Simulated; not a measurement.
What PBE and CCSD(T) cost for TiZnN4H10S2

TiZnN4H10S2 has 18 atoms, and is taken here as neutral and with spin multiplicity 1. A run at the CCSD(T)/def2-TZVPP level (476 basis functions) finished in 85 s, on one NVIDIA H100 GPU and 4 threads of an AMD EPYC 7R13 (Zen 3). Every run below took under five minutes.

Neighbour distances include: Ti–Zn 2.87 Å, Zn–S 2.20 to 2.26 Å, Ti–S 2.27 Å, Zn–N 2.06 Å. The geometry need not be a minimum. Single points, computed with an electronic-structure code.

Method     Basis                       Energy (hartree)  Correlation energy (hartree)  HOMO–LUMO gap (eV)  Wall time  Hardware                                            Notes
LDA        def2-TZVPP (476 functions)  −3641.19580       –                             –                   3.8 s      1 × NVIDIA H100 + 4 threads, AMD EPYC 7R13 (Zen 3)
PBE-D4     def2-TZVPP (476 functions)  −3649.59883       –                             –                   7.0 s      1 × NVIDIA H100 + 4 threads, AMD EPYC 7R13 (Zen 3)
B97M-V     def2-TZVPP (476 functions)  −3649.86719       –                             –                   6.5 s      1 × NVIDIA H100 + 4 threads, AMD EPYC 7R13 (Zen 3)
r²SCAN-D4  def2-TZVPP (476 functions)  −3650.47230       –                             –                   3.7 s      1 × NVIDIA H100 + 4 threads, AMD EPYC 7R13 (Zen 3)
HF         STO-3G (84 functions)       −3604.42370       –                             –                   3.3 s      4 threads, AMD EPYC 7R13 (Zen 3)
B3LYP-D4   def2-TZVPP (476 functions)  −3650.80477       –                             –                   4.0 s      1 × NVIDIA H100 + 4 threads, AMD EPYC 7R13 (Zen 3)
PBE0-D4    def2-TZVPP (476 functions)  −3649.69543       –                             4.71                5.5 s      1 × NVIDIA H100 + 4 threads, AMD EPYC 7R13 (Zen 3)
ωB97M-V    def2-TZVPP (476 functions)  −3650.36784       –                             –                   4.5 s      1 × NVIDIA H100 + 4 threads, AMD EPYC 7R13 (Zen 3)
B2PLYP     def2-TZVPP (476 functions)  −3649.79837       –                             –                   6.0 s      1 × NVIDIA H100 + 4 threads, AMD EPYC 7R13 (Zen 3)  28 frozen orbitals
MP2        def2-QZVPP (861 functions)  −3647.71124       −2.37190                      –                   14 s       1 × NVIDIA H100 + 4 threads, AMD EPYC 7R13 (Zen 3)  28 frozen orbitals
RPA@PBE    def2-TZVPP (476 functions)  −3648.41034       −3.33759                      –                   5.5 s      1 × NVIDIA H100 + 4 threads, AMD EPYC 7R13 (Zen 3)  28 frozen orbitals
CCSD(T)    def2-TZVPP (476 functions)  −3647.55773       −2.30815                      –                   85 s       1 × NVIDIA H100 + 4 threads, AMD EPYC 7R13 (Zen 3)  28 frozen orbitals

No ratio to PBE-D4/def2-TZVPP is drawn for the higher levels, because of different settings or a GPU on a shared host.

The CCSD(T)/def2-TZVPP run was launched with:
    dft run in.yaml --threads 4 --pin off --events-out ev --progress --plain --max-ram 66560MiB --backend cuda --devices 0, --max-vram 37GiB

Times are wall-clock times, each measured once on a host shared with other jobs, which makes it rough. Other jobs may have used the GPU too. The times of the program are those of a development build of December 2026. Unless noted, its times include a search for a lower state from other starts. The results hold for the settings shown, and need not be converged.
